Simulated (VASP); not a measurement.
# Ag2Cd2 at 2 levels of theory: results, times and hardware

The system is a slab of composition Ag2Cd2. A run at the r²SCAN level (4 atoms, 6×6×1 k mesh) needed 2.5 min in VASP, with 1 MPI rank on an Intel Xeon. Every run below took under five minutes.

Cell: 4 atoms, edges of 2.929, 2.929 and 20.040 Å, angles of 90°, 90° and 110°. Single point with forces, stress and fields on a grid, run with VASP 6.6.1. Settings: plane waves to 440 eV with PAW (Ag, Cd); a 6×6×1 k mesh; no spin polarisation. r²SCAN took 2.5 min with 1 MPI rank on an Intel Xeon. Result: no gap, largest force 0.152 eV/Å.

The time of r²SCAN includes a first step with PBE, which took 42 s.

Another structure of this composition: 4 atoms, edges of 2.929, 2.929 and 19.040 Å, angles of 90°, 90° and 110°. Single point with forces, stress and fields on a grid, run with VASP 6.6.1. Settings: plane waves to 520 eV with PAW (Ag, Cd); a 6×6×1 k mesh; no spin polarisation. PBE took 2.0 min with 1 MPI rank on an Intel Xeon Platinum 8259CL (Cascade Lake). Result: no gap, largest force 0.273 eV/Å.

Each step of the r²SCAN run was launched with `mpirun -np 1 vasp_std > vasp.out`.

Times are wall-clock times, each measured once on a shared host, where other jobs can slow it. Results belong to these settings; their convergence is not shown here.
